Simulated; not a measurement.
# How long does CCSD(T) take for GeNO2F?

GeNO2F (SMILES [O-][N+]1=[Ge]([F])[O]1) has 5 atoms, and is taken here as neutral and with spin multiplicity 1. A run at the CCSD(T)/def2-SVP level (88 basis functions) needed 4.2 s, on 2 threads of an Intel Xeon 6975P-C (Granite Rapids). Every run below took under ten seconds.

Neighbour distances: Ge–F 1.77 Å, Ge–O 2.06 Å, Ge–N 2.17 Å, N–O 1.19 to 1.31 Å. Single points, computed with an electronic-structure code. Hardware for each run: 2 threads of an Intel Xeon 6975P-C (Granite Rapids).
- PBE0 (def2-TZVPD, 211 functions; also forces): 3.9 s; energy −2381.56938 hartree, HOMO–LUMO gap 5.61 eV, dipole 3.27 D
- MP2 (def2-TZVPP, 172 functions; 13 frozen orbitals): 2.4 s; energy −2380.19533 hartree, correlation energy −1.15621 hartree
- CCSD(T) (def2-SVP, 88 functions; 13 frozen orbitals): 4.2 s; energy −2379.35138 hartree, correlation energy −0.96825 hartree

No ratio to PBE0/def2-TZVPD is drawn for MP2/def2-TZVPP or CCSD(T)/def2-SVP, since the runs differ in settings.

Another geometry was used too. Neighbour distances: Ge–F 1.80 Å, Ge–O 2.09 Å, Ge–N 2.01 Å, N–O 1.19 to 1.28 Å. Single point, run with an electronic-structure code. Settings: def2-SVP (88 functions); no search from other starts. r²SCAN-D4 took 0.95 s on 2 threads of an Intel Xeon 6975P-C (Granite Rapids). Result: energy −2381.35758 hartree, HOMO–LUMO gap 3.44 eV.

The CCSD(T)/def2-SVP run was launched with `dft run input.yaml --threads 2 --pin off --max-ram 4350MiB --events-out events.jsonl --progress --plain --runs-dir runs`.

Times are wall-clock times, each measured once on a host shared with other jobs, which makes it rough. The program was a development build of December 2026, and later builds may differ in speed. Unless noted, its times include a search for a lower state from other starts. The results hold for the settings shown, and need not be converged.
